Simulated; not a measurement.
# The cost of calculations on GaSi

GaSi has 2 atoms, and is taken here with a charge of −1 and with spin multiplicity 1. A run at the BCCD/def2-mTZVP level (58 basis functions) finished in 2.6 s, on 1 thread of an Intel Xeon 6975P-C (Granite Rapids). Every run below took under a minute.

Neighbour distances: Ga–Si 2.42 Å. Single points, run with an electronic-structure code. Each one ran with 1 thread of an Intel Xeon 6975P-C (Granite Rapids).

| Method | Basis | Energy (hartree) | Correlation energy (hartree) | Wall time | Notes |
| --- | --- | --- | --- | --- | --- |
| PBE | aug-cc-pVDZ (63 functions) | −2213.84138 | – | 12 s | unrestricted |
| revPBE | aug-cc-pVDZ (63 functions) | −2214.08240 | – | 18 s | unrestricted |
| r²SCAN | aug-cc-pVDZ (63 functions) | −2214.23399 | – | 57 s | unrestricted; also forces |
| HF | aug-cc-pVDZ (63 functions) | −2212.10564 | – | 9.5 s | unrestricted |
| B3LYP | aug-cc-pVDZ (63 functions) | −2214.34635 | – | 25 s | unrestricted |
| BHLYP | aug-cc-pVDZ (63 functions) | −2214.24720 | – | 9.5 s | unrestricted |
| ωB97M-V | aug-cc-pVDZ (63 functions) | −2214.14868 | – | 28 s | unrestricted; also forces |
| B2PLYP | aug-cc-pVDZ (63 functions) | −2213.73098 | – | 15 s | 19 frozen orbitals; unrestricted |
| MP2 | 6-31G (42 functions) | −2211.99333 | −0.22239 | 4.8 s | 14 frozen orbitals; unrestricted |
| RPA@PBE | aug-cc-pVDZ (63 functions) | −2212.33569 | −0.26573 | 20 s | 19 frozen orbitals; unrestricted |
| BCCD | def2-mTZVP (58 functions) | −2212.23948 | −0.14903 | 2.6 s | 19 frozen orbitals |

No ratio to PBE/aug-cc-pVDZ is drawn for the higher levels, because of different settings or searches for a lower state. The highest filled level lies above zero in at least one run, where the extra charge is then held only by the finite basis. ⟨S²⟩ of the unrestricted determinant reaches 1.61, against 0.00 for a pure spin state.

The BCCD/def2-mTZVP run was launched with `dft run in.yaml --threads 1 --pin off --events-out ev --progress --plain --max-ram 2393MiB`.

Each time is the wall time of a single run on a host shared with other jobs, which makes it rough. The times of the program are those of a development build of December 2026. Unless noted, its times include a search for a lower state from other starts. Results belong to these settings; their convergence is not shown here.
